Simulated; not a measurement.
The cost of calculations on RuInSe3O

The system is a crystal of composition RuInSe3O. A run at the r²SCAN level (6 atoms, 12×12×4 k mesh) took 2.8 min, on 1 thread of an Arm Neoverse N1. Every run below took under ten minutes.

Cell: 6 atoms, space group P3m1, edges of 3.502, 3.502 and 11.366 Å, angles of 90°, 90° and 120°, 20.12 Å³ per atom. Single points with forces and stress, run with an electronic-structure code. Settings: a 12×12×4 k mesh; no spin polarisation. Each one ran with 1 thread of an Arm Neoverse N1.

Method  Basis        Gap (eV)  Pressure (GPa)  Largest force (eV/Å)  Wall time  Notes
PBE     PAW, 420 eV  none      0.0             0.005                 6.5 min    also bands on a path, DOS, Bader charges, populations and fields on a grid
r²SCAN  PAW, 500 eV  none      −2.4            0.336                 2.8 min

No ratio is drawn from the two times, since the runs differ in settings.

The r²SCAN run was launched with:
    dft run input.yaml --threads 1 --pin off --max-ram 2560MiB --backend cpu --events-out ev --progress --plain --runs-dir out

Times are wall-clock times, each measured once on a shared host, where other jobs can slow it. The times of the program are those of a development build of December 2026. The results hold for the settings shown, and need not be converged.
